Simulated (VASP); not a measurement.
# What PBE and r²SCAN cost for BiS

The system is a crystal of composition BiS. A run at the r²SCAN level (4 atoms, 10×10×6 k mesh) needed 3.7 min in VASP, with 1 MPI rank on an Intel Xeon 6975P-C (Granite Rapids). Every run below took under five minutes.

Cell: 4 atoms, space group P6_3/mmc, edges of 4.253, 4.253 and 6.938 Å, angles of 90°, 90° and 120°, 27.17 Å³ per atom. Single points with forces and stress, run with VASP 6.6.1. Settings: a 10×10×6 k mesh; no spin polarisation.

| Method | Basis | Gap (eV) | Pressure (GPa) | Wall time | Hardware | Notes |
| --- | --- | --- | --- | --- | --- | --- |
| PBE | PAW (Bi_d, S), 500 eV | none | −0.1 | 3.5 min | 1 MPI rank, Intel Xeon Platinum 8259CL (Cascade Lake) |  |
| revPBE | PAW (Bi_d, S), 500 eV | none | 1.1 | 3.6 min | 1 MPI rank, Intel Xeon Platinum 8259CL (Cascade Lake) |  |
| r²SCAN | PAW (Bi_d, S), 520 eV | none | −1.0 | 3.7 min | 1 MPI rank, Intel Xeon 6975P-C (Granite Rapids) | also fields on a grid |

No ratio to PBE is drawn for r²SCAN, since the runs differ in hardware and settings. The time of r²SCAN includes a first step with PBE, which took 48 s.

Each step of the r²SCAN run was launched with `mpirun -np 1 vasp_std > vasp.out`.

Times are wall-clock times, each measured once on a shared host, where other jobs can slow it. Results belong to these settings; their convergence is not shown here.
